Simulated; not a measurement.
# What r²SCAN and CCSD(T) cost for BSnNH6OF

BSnNH6OF (SMILES NB(F)[OH+][SnH3]) has 11 atoms, and is taken here with a charge of +1 and with spin multiplicity 1. A run at the CCSD(T)/def2-SVP level (112 basis functions) finished in 21 s, on 2 threads of an Arm Neoverse V1. Every run below took under a minute.

Neighbour distances include: Sn–O 2.24 Å, B–F 1.33 Å, B–O 1.43 Å, B–N 1.38 Å. Single points, computed with an electronic-structure code. Settings: core potential. Each one ran with 2 threads of an Arm Neoverse V1.
- MP2 (def2-TZVPP, 258 functions; 8 frozen orbitals): 7.8 s; energy −471.43238 hartree, correlation energy −1.11383 hartree
- CCSD(T) (def2-SVP, 112 functions; 8 frozen orbitals): 21 s; energy −470.78868 hartree, correlation energy −0.79001 hartree

No ratio is drawn from the two times, since the runs differ in settings.

Another geometry was used too. Neighbour distances include: Sn–O 2.39 Å, B–F 1.34 Å, B–O 1.39 Å, B–N 1.37 Å. Single point, run with an electronic-structure code. Settings: def2-SVP (112 functions); no search from other starts; core potential. r²SCAN-D4 took 2.4 s on 2 threads of an Arm Neoverse V1. Result: energy −472.21259 hartree.

The CCSD(T)/def2-SVP run was launched with `dft run input.yaml --threads 2 --pin off --max-ram 4350MiB --events-out events.jsonl --progress --plain --runs-dir runs`.

Each time is the wall time of a single run on a shared host, where other jobs can slow it. The times of the program are those of a development build of December 2026. Unless noted, its times include a search for a lower state from other starts. Results belong to these settings; their convergence is not shown here.
